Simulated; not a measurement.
# How long does r²SCAN take for C5H7B2FO?

C5H7B2FO (SMILES BOBC1(C#C)CC1F) has 16 atoms, and is taken here as neutral and with spin multiplicity 1. A run at the r²SCAN-D4/def2-SVP level (161 basis functions) finished in 1.8 s, on 4 threads of an Arm Neoverse V2.

Neighbour distances include: C–F 1.36 Å, B–O 1.30 Å, C–C 1.20 to 1.53 Å, B–C 1.59 Å. Single points, computed with an electronic-structure code. Each one ran with 4 threads of an Arm Neoverse V2.

| Method | Basis | Energy (hartree) | Wall time | Notes |
| --- | --- | --- | --- | --- |
| r²SCAN-D4 | def2-SVP (161 functions) | −418.91853 | 1.8 s | no search from other starts |
| HF | STO-3G (52 functions) | −411.70673 | 0.20 s |  |

No ratio is drawn from the two times, since the runs differ in settings.

The r²SCAN-D4/def2-SVP run was launched with `dft run input.yaml --threads 4 --pin off --max-ram 7830MiB --events-out events.jsonl --progress --plain --runs-dir runs`.

Each time is the wall time of a single run on a shared host, where other jobs can slow it. The program was a development build of December 2026, and later builds may differ in speed. Unless noted, its times include a search for a lower state from other starts. Results belong to these settings; their convergence is not shown here.
